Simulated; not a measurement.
ZnAlH4O2F5 at 2 levels of theory: results, times and hardware

The system is a periodic cell of composition ZnAlH4O2F5. A run at the r²SCAN level (26 atoms, 4×4×4 k mesh) needed 74 s, on 1 thread of an Arm Neoverse V2. Every run below took under five minutes.

Cell: 26 atoms, space group Imma, edges of 7.207 Å, angles of 119.3°, 85.2° and 126.4°, 9.65 Å³ per atom. Single points with forces and stress, computed with an electronic-structure code. Settings: a 4×4×4 k mesh; no spin polarisation.

Method      Basis        Gap (eV)  Pressure (GPa)  Largest force (eV/Å)  Wall time  Hardware                    Notes
PBE-D3(BJ)  PAW, 420 eV  5.09      −1.3            0.073                 8.2 s      4 threads, Arm Neoverse V1
r²SCAN      PAW, 500 eV  5.85      −4.7            0.476                 74 s       1 thread, Arm Neoverse V2   also populations and field gradients

No cost ratio is given, since the runs differ in hardware and settings.

The r²SCAN run was launched with:
    dft run input.yaml --threads 1 --pin off --max-ram 2560MiB --backend cpu --events-out ev --progress --plain --runs-dir out

Each time is the wall time of a single run on a shared host, where other jobs can slow it. The times of the program are those of a development build of December 2026. Gaps are read on the k mesh, which can miss the band edges. The results hold for the settings shown, and need not be converged.
